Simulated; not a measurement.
# Cd2SeF2 at 11 levels of theory: results, times and hardware

Cd2SeF2 has 5 atoms, and is taken here as neutral and with spin multiplicity 1. A run at the CCSD(T)/def2-SVP level (122 basis functions) finished in 24 s, on 4 threads of an Intel Xeon at 2.6 GHz, building on an earlier run. Every run below took under a minute.

Neighbour distances: Cd–Cd 3.46 Å, Cd–Se 2.45 Å, Cd–F 1.95 Å. Single points, run with an electronic-structure code. Settings: no search from other starts; core potential; started from an earlier run. Each run used 4 threads of an Intel Xeon at 2.6 GHz.

| Method | Basis | Energy (hartree) | Correlation energy (hartree) | HOMO–LUMO gap (eV) | Wall time | Notes |
| --- | --- | --- | --- | --- | --- | --- |
| PBE-D4 | def2-TZVP (190 functions) | −2936.44800 | – | 3.19 | 1.3 s |  |
| B97M-V | def2-TZVP (190 functions) | −2936.45295 | – | 3.56 | 4.9 s |  |
| r²SCAN-D4 | def2-TZVP (190 functions) | −2937.00546 | – | 3.64 | 2.7 s |  |
| HF | def2-TZVP (190 functions) | −2932.65359 | – | 10.23 | 2.0 s |  |
| HSE06-D4 | def2-TZVP (190 functions) | −2936.48785 | – | 4.35 | 2.4 s |  |
| LC-ωPBE | def2-TZVP (190 functions) | −2936.57841 | – | 9.73 | 1.9 s |  |
| r²SCAN0-D4 | def2-TZVP (190 functions) | −2936.89090 | – | 5.39 | 3.6 s |  |
| PBE-QIDH | def2-TZVP (190 functions) | −2935.91042 | – | – | 4.0 s | 11 frozen orbitals |
| MP2 | def2-TZVP (190 functions) | −2934.43117 | −1.77757 | – | 2.3 s | 11 frozen orbitals |
| RPA@PBE | def2-TZVP (190 functions) | −2934.99395 | −2.44242 | – | 3.7 s | 11 frozen orbitals |
| CCSD(T) | def2-SVP (122 functions) | −2933.36879 | −1.34260 | – | 24 s | 11 frozen orbitals |

No ratio to PBE-D4/def2-TZVP is drawn for the higher levels, because of different settings or a start from an earlier run.

The CCSD(T)/def2-SVP run was launched with `dft run in.yaml --threads 4 --pin off --events-out ev --progress --plain --max-ram 3916MiB`.

Times are wall-clock times, each measured once on a host shared with other jobs, which makes it rough. The times of the program are those of a development build of December 2026. The results hold for the settings shown, and need not be converged.
